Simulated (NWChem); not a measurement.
# SnH3S3F at 3 levels of theory: results, times and hardware

SnH3S3F (SMILES [F][Sn]([SH])([SH])[SH]) has 8 atoms, and is taken here as neutral and with spin multiplicity 1. A run at the PBE0/def2-SVP level (109 basis functions) took 38 s in NWChem, on 1 thread of an AMD EPYC 7R43 (Zen 3). Every run below took under five minutes.

Neighbour distances: Sn–S 2.37 to 2.38 Å, Sn–F 1.92 Å, S–H 1.34 to 1.35 Å. Single points with forces, run with NWChem 7.3.0. Each run used 1 thread of an AMD EPYC 7R43 (Zen 3).

| Method | Basis | Energy (hartree) | HOMO–LUMO gap (eV) | Dipole (D) | Wall time | Notes |
| --- | --- | --- | --- | --- | --- | --- |
| HF | def2-SVP (109 functions) | −1506.77926 | 12.54 | 1.65 | 47 s | core potential |
| CAM-B3LYP | 3-21G (85 functions) | −7288.88368 | 8.25 | 2.06 | 1.9 min |  |
| PBE0 | def2-SVP (109 functions) | −1509.66991 | 5.83 | 1.49 | 38 s | core potential |

No ratio to HF/def2-SVP is drawn for CAM-B3LYP/3-21G or PBE0/def2-SVP, since the runs differ in settings.

The PBE0/def2-SVP run was launched with `nwchem mol.nw > mol.out`.

Times are wall-clock times, each measured once on a shared host, where other jobs can slow it. The results hold for the settings shown, and need not be converged.
